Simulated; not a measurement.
# The cost of calculations on Ge2H4S2

Ge2H4S2 has 8 atoms, and is taken here as neutral and with spin multiplicity 3, which need not be its ground state. A run at the PBE0-D4/def2-TZVP level (194 basis functions) needed 51 s, on 2 threads of an AMD EPYC 7R13 (Zen 3).

Neighbour distances: Ge–Ge 2.97 Å, Ge–S 2.24 Å, Ge–H 1.54 Å. Single points, computed with an electronic-structure code. Settings: def2-TZVP (194 functions); unrestricted; no search from other starts. Each one ran with 2 threads of an AMD EPYC 7R13 (Zen 3).
- PBE-D4 (started from an earlier run): 6.5 s; energy −4951.79684 hartree
- r²SCAN-D4 (started from an earlier run): 18 s; energy −4952.68597 hartree
- PBE0-D4: 51 s; energy −4951.95297 hartree

No ratio to PBE-D4 is drawn for r²SCAN-D4 or PBE0-D4, because of different settings or a start from an earlier run.

The PBE0-D4 run was launched with `dft run in.yaml --threads 2 --pin off --events-out ev --progress --plain --max-ram 32768MiB --backend cpu`.

Each time is the wall time of a single run on a host shared with other jobs, which makes it rough. The program was a development build of December 2026, and later builds may differ in speed. Results belong to these settings; their convergence is not shown here.
